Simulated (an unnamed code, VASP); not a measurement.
# Timings for Li3TaO4: PBE, HSE06 and more

The system is a crystal of composition Li3TaO4. A run at the HSE06 level (8 atoms, 6×6×6 k mesh) took 3.0 min in the unnamed code, on 4 threads of an Intel Xeon Platinum 8259CL (Cascade Lake).

Cell: 8 atoms, space group I4/mmm, edges of 5.149 Å, angles of 133.2°, 133.2° and 68.3°, 8.90 Å³ per atom. Single points with forces, stress and bands on a path, run with the unnamed code. Settings: no spin polarisation. Each one ran with 4 threads of an Intel Xeon Platinum 8259CL (Cascade Lake).
- PBE (plane waves to 420 eV with PAW; 8×8×8 mesh; also fields on a grid): 3.3 s; gap 1.68 eV, pressure 5.1 GPa, largest force 0.338 eV/Å
- r²SCAN (plane waves to 500 eV with PAW; 8×8×8 mesh): 6.0 s; gap 2.09 eV, pressure 0.0 GPa, largest force 0.001 eV/Å
- HSE06 (plane waves to 420 eV with PAW; 6×6×6 mesh): 3.0 min; gap 3.07 eV, pressure −1.0 GPa, largest force 0.298 eV/Å
- PBE0 (plane waves to 420 eV with PAW; 6×6×6 mesh): 3.0 min; gap 3.82 eV, pressure −1.0 GPa, largest force 0.288 eV/Å

No ratio to PBE is drawn for r²SCAN, HSE06 or PBE0, since the runs differ in settings.

Starting cell: 8 atoms, space group I4/mmm, edges of 5.247 Å, angles of 133.6°, 133.6° and 67.6°, 9.29 Å³ per atom. Relaxations of cell and atoms, computed with VASP 6.6.1. Settings: no spin polarisation.
- LDA (plane waves to 750 eV with PAW (Li_sv, O, Ta_pv); 6×6×6 mesh): relaxed volume 8.48 Å³/atom, gap 1.41 eV
- r²SCAN (plane waves to 600 eV with PAW (Li_sv, O, Ta_pv); 10×10×10 mesh): relaxed volume 8.86 Å³/atom, gap 2.03 eV

The HSE06 run was launched with `dft run input.yaml --threads 4 --pin off --max-ram 6451MiB --backend cpu --events-out ev --progress --plain --runs-dir out`.

Times are wall-clock times, each measured once on a host shared with other jobs, which makes it rough. The times of the unnamed code are those of a development build of December 2026. Gaps are read on the k mesh, which can miss the band edges. Results belong to these settings; their convergence is not shown here.
